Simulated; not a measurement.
# The cost of calculations on GaSiO

GaSiO has 3 atoms, and is taken here as neutral and with spin multiplicity 2. A run at the CCSDT(Q)/cc-pVTZ level (107 basis functions) needed 46 s, on one NVIDIA H100 GPU and 2 threads of an AMD EPYC 7R13 (Zen 3).

Neighbour distances: Ga–Si 2.42 Å, Ga–O 1.66 Å. Single points, computed with an electronic-structure code. Settings: cc-pVTZ (107 functions).

| Method | Energy (hartree) | Correlation energy (hartree) | Dipole (D) | Wall time | Hardware | Notes |
| --- | --- | --- | --- | --- | --- | --- |
| PBE | −2289.04350 | – | – | 4.6 s | 1 × NVIDIA H100 + 2 threads, AMD EPYC 7R13 (Zen 3) | unrestricted |
| revPBE | −2289.33556 | – | – | 3.6 s | 1 × NVIDIA H100 + 2 threads, AMD EPYC 7R13 (Zen 3) | unrestricted |
| r²SCAN | −2289.47340 | – | 4.82 | 8.0 s | 1 × NVIDIA H100 + 2 threads, AMD EPYC 7R13 (Zen 3) | unrestricted; also forces |
| HF | −2287.02768 | – | – | 30 s | 1 thread, AMD EPYC 7R13 (Zen 3) | unrestricted |
| B3LYP | −2289.61469 | – | – | 3.4 s | 1 × NVIDIA H100 + 2 threads, AMD EPYC 7R13 (Zen 3) | unrestricted |
| PBE0 | −2289.08728 | – | 5.41 | 2.4 s | 1 × NVIDIA H100 + 2 threads, AMD EPYC 7R13 (Zen 3) | unrestricted; also forces |
| ωB97M-V | −2289.40076 | – | 6.08 | 12 s | 1 × NVIDIA H100 + 2 threads, AMD EPYC 7R13 (Zen 3) | unrestricted; also forces |
| B2PLYP | −2288.97405 | – | – | 4.9 s | 1 × NVIDIA H100 + 2 threads, AMD EPYC 7R13 (Zen 3) | 20 frozen orbitals; unrestricted |
| RPA@PBE | −2287.60670 | −0.66279 | – | 5.5 s | 1 × NVIDIA H100 + 2 threads, AMD EPYC 7R13 (Zen 3) | 20 frozen orbitals; unrestricted |
| CCSD(T) | −2287.43837 | −0.43161 | – | 16 s | 1 × NVIDIA H100 + 2 threads, AMD EPYC 7R13 (Zen 3) | 20 frozen orbitals; restricted open-shell; also forces |
| CCSDT(Q) | −2287.44065 | −0.43388 | – | 46 s | 1 × NVIDIA H100 + 2 threads, AMD EPYC 7R13 (Zen 3) | 20 frozen orbitals; restricted open-shell |

No ratio to PBE is drawn for the higher levels, because of different settings or searches for a lower state. ⟨S²⟩ of the unrestricted determinant reaches 1.74, against 0.75 for a pure spin state. CCSDT(Q) lies 2.28 millihartree below CCSD(T). The T1 diagnostic reaches 0.051, so coupled cluster is less dependable here than usual.

The CCSDT(Q) run was launched with `dft run in.yaml --threads 2 --pin off --events-out ev --progress --plain --max-ram 16896MiB --backend cuda --devices 0, --max-vram 18GiB`.

Times are wall-clock times, each measured once on a shared host, where other jobs can slow it. Other jobs may have used the GPU too. The times of the program are those of a development build of December 2026. Unless noted, its times include a search for a lower state from other starts. Results belong to these settings; their convergence is not shown here.
